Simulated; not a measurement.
What MP2 and CCSD(T) cost for C5H8AlNO

C5H8AlNO (SMILES C[NH][AlH][c]1ccco1) has 16 atoms, and is taken here as neutral and with spin multiplicity 1. A run at the CCSD(T)/def2-SVP level (156 basis functions) finished in 47 s, on 4 threads of an Arm Neoverse V1. Every run below took under a minute.

Neighbour distances include: Al–N 1.78 Å, Al–C 1.95 Å, C–O 1.35 to 1.39 Å, C–N 1.45 Å. Single points, computed with an electronic-structure code. Each one ran with 4 threads of an Arm Neoverse V1.

Method   Basis                       Energy (hartree)  Correlation energy (hartree)  Wall time  Notes
MP2      def2-TZVPP (371 functions)  −566.68551        −1.32650                      12 s       12 frozen orbitals
CCSD(T)  def2-SVP (156 functions)    −566.08131        −1.17459                      47 s       12 frozen orbitals

No cost ratio is given, since the runs differ in settings.

The CCSD(T)/def2-SVP run was launched with:
    dft run input.yaml --threads 4 --pin off --max-ram 7830MiB --events-out events.jsonl --progress --plain --runs-dir runs

Times are wall-clock times, each measured once on a shared host, where other jobs can slow it. The program was a development build of December 2026, and later builds may differ in speed. Unless noted, its times include a search for a lower state from other starts. The results hold for the settings shown, and need not be converged.
